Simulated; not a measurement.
# The cost of calculations on B2H3OF

B2H3OF has 7 atoms, and is taken here with a charge of −1 and with spin multiplicity 2. A run at the r²SCANh/def2-TZVPD level (181 basis functions) finished in 69 s, on 2 threads of an Arm Neoverse V1. Every run below took under five minutes.

Neighbour distances: B–F 1.32 Å, B–O 1.36 Å, B–H 1.19 to 1.20 Å. Single points with forces, computed with an electronic-structure code. Each run used 2 threads of an Arm Neoverse V1.
- r²SCANh (def2-TZVPD, 181 functions; restricted open-shell): 69 s; energy −226.64652 hartree
- ωB97 (def2-TZVPP, 166 functions; unrestricted): 12 s; energy −226.71411 hartree

No cost ratio is given, since the runs differ in settings.

The r²SCANh/def2-TZVPD run was launched with `dft run in.yaml --threads 2 --pin off --events-out ev --progress --plain --max-ram 4352MiB`.

Times are wall-clock times, each measured once on a shared host, where other jobs can slow it. The program was a development build of December 2026, and later builds may differ in speed. Unless noted, its times include a search for a lower state from other starts. Results belong to these settings; their convergence is not shown here.
